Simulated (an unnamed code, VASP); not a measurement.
# La2C2N4O at 3 levels of theory: results, times and hardware

The system is a crystal of composition La2C2N4O. A run at the HSE06 level (18 atoms, 2×2×2 k mesh) finished in 3.0 min in the unnamed code, on 6 threads of an AMD EPYC 7R43 (Zen 3).

Cell: 18 atoms, space group C2/c, edges of 7.456, 7.456 and 6.111 Å, angles of 103.3°, 103.3° and 49.6°, 13.91 Å³ per atom. Single points with forces, stress, DOS, Bader charges, populations and fields on a grid, run with the unnamed code. Settings: no spin polarisation. Each one ran with 6 threads of an AMD EPYC 7R43 (Zen 3).
- r²SCAN (plane waves to 500 eV with PAW (an earlier set); 4×4×4 mesh; also bands on a path): 69 s; gap 3.74 eV, pressure 0.0 GPa, largest force 0.020 eV/Å
- HSE06 (plane waves to 420 eV with PAW (an earlier set); 2×2×2 mesh; also bands on a path): 3.0 min; gap 4.78 eV, pressure −1.2 GPa, largest force 0.430 eV/Å
- PBE0 (plane waves to 420 eV with PAW (an earlier set); 2×2×2 mesh): 95 s; gap 5.53 eV, pressure −1.2 GPa, largest force 0.447 eV/Å

No ratio to r²SCAN is drawn for HSE06 or PBE0, since the runs differ in settings.

The cell is the same as above. Single point with forces and stress, computed with VASP 6.6.1. Settings: plane waves to 520 eV with PAW (C, La, N, O); a 2×2×2 k mesh; no spin polarisation; HSE06 (PRECFOCK = Fast). Result: gap 4.80 eV, pressure −0.9 GPa, largest force 0.188 eV/Å.

Starting cell: 18 atoms, space group C2/c, edges of 7.452, 7.452 and 6.102 Å, angles of 103.4°, 103.4° and 49.6°, 13.86 Å³ per atom. Relaxation of cell and atoms, computed with the unnamed code. Settings: plane waves to 500 eV with PAW (an earlier set); a 2×2×2 k mesh; no spin polarisation. r²SCAN took 30 s on 6 threads of an AMD EPYC 7R43 (Zen 3). Result: relaxed volume 13.91 Å³/atom, gap 3.87 eV.

The HSE06 (unnamed code) run was launched with `dft run input.yaml --threads 6 --pin off --max-ram 14336MiB --backend cpu --events-out ev --progress --plain --runs-dir out`.

Times are wall-clock times, each measured once on a shared host, where other jobs can slow it. The times of the unnamed code are those of a development build of December 2026. Gaps are read on the k mesh, which can miss the band edges. Results belong to these settings; their convergence is not shown here.
